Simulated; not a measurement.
# Timings for CH7AlB2O2: BLYP and PBE0

CH7AlB2O2 (SMILES OB[CH]([AlH2])BO) has 13 atoms, and is taken here as neutral and with spin multiplicity 1. A geometry optimisation at the PBE0-D4/def2-SVP level (123 basis functions) needed 1.8 min, on 2 threads of an Intel Xeon Platinum 8488C (Sapphire Rapids). Every run below took under five minutes.

Neighbour distances at the start include: Al–C 2.08 Å, B–O 1.43 to 1.48 Å, B–C 1.58 to 1.59 Å, Al–H 1.57 to 1.61 Å. Geometry optimisations, run with an electronic-structure code.

| Method | Basis | Energy (hartree) | Dipole (D) | Wall time | Hardware |
| --- | --- | --- | --- | --- | --- |
| BLYP | 6-31G (72 functions) | −484.79557 | 2.72 | 69 s | 1 thread, Arm Neoverse V2 |
| PBE0-D4 | def2-SVP (123 functions) | −484.36361 | 2.99 | 1.8 min | 2 threads, Intel Xeon Platinum 8488C (Sapphire Rapids) |

No cost ratio is given, since the runs differ in hardware and settings.

The PBE0-D4/def2-SVP run was launched with `dft run input.yaml --threads 2 --pin off --max-ram 3072MiB --backend cpu --events-out ev --progress --plain --runs-dir out`.

Each time is the wall time of a single run on a shared host, where other jobs can slow it. The program was a development build of December 2026, and later builds may differ in speed. Unless noted, its times include a search for a lower state from other starts. Results belong to these settings; their convergence is not shown here.
